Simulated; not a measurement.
# How long does CCSD(T) take for FeF2?

FeF2 has 3 atoms, and is taken here as neutral and with spin multiplicity 1. A run at the CCSD(T)/def2-TZVPD level (128 basis functions) finished in 3.0 min, on 4 threads of an AMD EPYC 7R43 (Zen 3), building on an earlier run.

Neighbour distances: Fe–F 1.70 Å. Single points, run with an electronic-structure code. Settings: no search from other starts; started from an earlier run. Each one ran with 4 threads of an AMD EPYC 7R43 (Zen 3).

| Method | Basis | Energy (hartree) | Correlation energy (hartree) | HOMO–LUMO gap (eV) | Wall time | Notes |
| --- | --- | --- | --- | --- | --- | --- |
| PBE-D4 | def2-TZVPD (128 functions) | −1463.05524 | – | – | 2.9 s |  |
| r²SCAN-D4 | def2-TZVPD (128 functions) | −1463.36037 | – | 0.83 | 12 s |  |
| PBE0-D4 | def2-TZVPD (128 functions) | −1463.03194 | – | 4.03 | 7.0 s |  |
| B2PLYP | def2-TZVP (107 functions) | −1463.13311 | – | – | 14 s | 7 frozen orbitals |
| MP2 | def2-TZVP (107 functions) | −1462.27573 | −0.96298 | – | 28 s | 7 frozen orbitals |
| CCSD(T) | def2-TZVPD (128 functions) | −1462.32237 | −1.00570 | – | 3.0 min | 7 frozen orbitals |

No ratio to PBE-D4/def2-TZVPD is drawn for the higher levels, because of different settings or a start from an earlier run.

The CCSD(T)/def2-TZVPD run was launched with `dft run in.yaml --threads 4 --pin off --events-out ev --progress --plain --max-ram 3916MiB`.

Times are wall-clock times, each measured once on a host shared with other jobs, which makes it rough. The program was a development build of December 2026, and later builds may differ in speed. Results belong to these settings; their convergence is not shown here.
